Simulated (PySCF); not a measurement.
# The cost of calculations on C2N2Yb

C2N2Yb has 5 atoms, and is taken here with a charge of +1 and with spin multiplicity 1. A run at the M06-L level (89 basis functions) needed 5.3 s in PySCF, on 2 threads of an Arm Neoverse V2, building on an earlier run. Every run below took under ten seconds.

Neighbour distances: Yb–C 2.21 Å, C–N 1.17 Å. Single points with forces, run with PySCF 2.14.0. Settings: Yb lcecp-1-SVP with ECP59, C def2-SVP, N def2-SVP (89 functions); density fitting; 13 f electrons in the core, outside the multiplicity; started from an earlier run. Each run used 2 threads of an Arm Neoverse V2.

| Method | Energy (hartree) | HOMO–LUMO gap (eV) | Wall time |
| --- | --- | --- | --- |
| PBE | −224.45312 | 2.99 | 3.8 s |
| M06-L | −224.65175 | 4.07 | 5.3 s |

No cost ratio is given, because of a start from an earlier run.

The M06-L run was launched with `OMP_NUM_THREADS=2 python run.py`.

Each time is the wall time of a single run on a host shared with other jobs, which makes it rough. The results hold for the settings shown, and need not be converged.
